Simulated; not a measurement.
# C6H2N2Se: results and run times by method

C6H2N2Se (SMILES C#Cc1cc(C#N)[se]n1) has 11 atoms, and is taken here as neutral and with spin multiplicity 1. A run at the CCSD(T)/def2-SVP level (154 basis functions) took 62 s, on 4 threads of an Arm Neoverse V1. Every run below took under five minutes.

Neighbour distances include: N–Se 1.80 Å, C–Se 1.89 Å, C–N 1.16 to 1.32 Å, C–C 1.21 to 1.44 Å. Single points, run with an electronic-structure code. Each run used 4 threads of an Arm Neoverse V1.
- MP2 (def2-TZVPP, 324 functions; 17 frozen orbitals): 14 s; energy −2738.68969 hartree, correlation energy −1.57043 hartree
- CCSD(T) (def2-SVP, 154 functions; 17 frozen orbitals): 62 s; energy −2737.81869 hartree, correlation energy −1.38594 hartree

No cost ratio is given, since the runs differ in settings.

Another geometry was used too. Neighbour distances include: N–Se 1.76 Å, C–Se 1.88 Å, C–N 1.15 to 1.32 Å, C–C 1.20 to 1.42 Å. Single point, run with an electronic-structure code. Settings: def2-SVP (154 functions); no search from other starts. r²SCAN-D4 took 2.2 s on 4 threads of an Arm Neoverse V1. Result: energy −2740.03943 hartree.

The CCSD(T)/def2-SVP run was launched with `dft run input.yaml --threads 4 --pin off --max-ram 7830MiB --events-out events.jsonl --progress --plain --runs-dir runs`.

Each time is the wall time of a single run on a host shared with other jobs, which makes it rough. The program was a development build of December 2026, and later builds may differ in speed. Unless noted, its times include a search for a lower state from other starts. Results belong to these settings; their convergence is not shown here.
